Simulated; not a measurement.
# Pt3H6 at 8 levels of theory: results, times and hardware

Pt3H6 has 9 atoms, and is taken here as neutral and with spin multiplicity 1. A run at the CCSD(T)/def2-TZVP level (156 basis functions) needed 2.4 min, on 4 threads of an Arm Neoverse V1, building on an earlier run. Every run below took under five minutes.

Neighbour distances: Pt–Pt 2.65 Å, Pt–H 1.55 Å. Single points, run with an electronic-structure code. Settings: def2-TZVP (156 functions); no search from other starts; core potential; started from an earlier run. Each one ran with 4 threads of an Arm Neoverse V1.

| Method | Energy (hartree) | Correlation energy (hartree) | HOMO–LUMO gap (eV) | Wall time | Notes |
| --- | --- | --- | --- | --- | --- |
| LDA | −361.17734 | – | 2.57 | 1.8 s |  |
| PBE-D4 | −361.84750 | – | 2.60 | 2.9 s |  |
| r²SCAN-D4 | −361.86627 | – | 2.90 | 5.5 s | also forces |
| B3LYP-D4 | −361.83344 | – | 4.09 | 3.7 s |  |
| LC-ωPBE | −361.70542 | – | 8.91 | 3.6 s |  |
| PBE0-D4 | −361.65747 | – | 4.55 | 3.7 s |  |
| RPA@PBE | −360.56924 | −1.98554 | – | 6.5 s | no frozen orbitals |
| CCSD(T) | −360.13644 | −1.46730 | – | 2.4 min | no frozen orbitals |

No ratio to PBE-D4 is drawn for the higher levels, because of different settings or a start from an earlier run.

The CCSD(T) run was launched with `dft run in.yaml --threads 4 --pin off --events-out ev --progress --plain --max-ram 3916MiB`.

Each time is the wall time of a single run on a host shared with other jobs, which makes it rough. The times of the program are those of a development build of December 2026. The results hold for the settings shown, and need not be converged.
